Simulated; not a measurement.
# Timings for CsCdBr3: PBE and r²SCAN

The system is a crystal of composition CsCdBr3. A run at the r²SCAN level (5 atoms, 6×6×6 k mesh) took 52 s, on 1 thread of an Arm Neoverse N1, building on an earlier run.

Cell: 5 atoms, space group Pm-3m, edges of 5.611 Å, angles of 90°, 35.32 Å³ per atom. Single points, run with an electronic-structure code. Settings: a 6×6×6 k mesh; no spin polarisation. Each one ran with 1 thread of an Arm Neoverse N1.
- PBE (plane waves to 420 eV with PAW; also forces, stress, bands on a path, DOS, Bader charges and populations): 91 s; gap 0.69 eV, pressure 0.0 GPa
- r²SCAN (plane waves to 500 eV with PAW; started from an earlier run; also analysis of states): 52 s; gap 1.31 eV

No ratio is drawn from the two times, since the runs differ in settings.

Starting cell: 5 atoms, space group Pm-3m, edges of 5.664 Å, angles of 90°, 36.34 Å³ per atom. Relaxation of cell and atoms, run with an electronic-structure code. Settings: plane waves to 500 eV with PAW; a 6×6×6 k mesh; no spin polarisation. r²SCAN took 2.0 min on 1 thread of an Intel Xeon at 2.5 GHz (Skylake/Cascade Lake). Result: relaxed volume 33.94 Å³/atom, gap 1.44 eV.

The r²SCAN (single point) run was launched with `dft run input.yaml --threads 1 --pin off --max-ram 2560MiB --backend cpu --events-out ev --progress --plain --runs-dir out`.

Each time is the wall time of a single run on a host shared with other jobs, which makes it rough. The program was a development build of December 2026, and later builds may differ in speed. Gaps are read on the k mesh, which can miss the band edges. The results hold for the settings shown, and need not be converged.
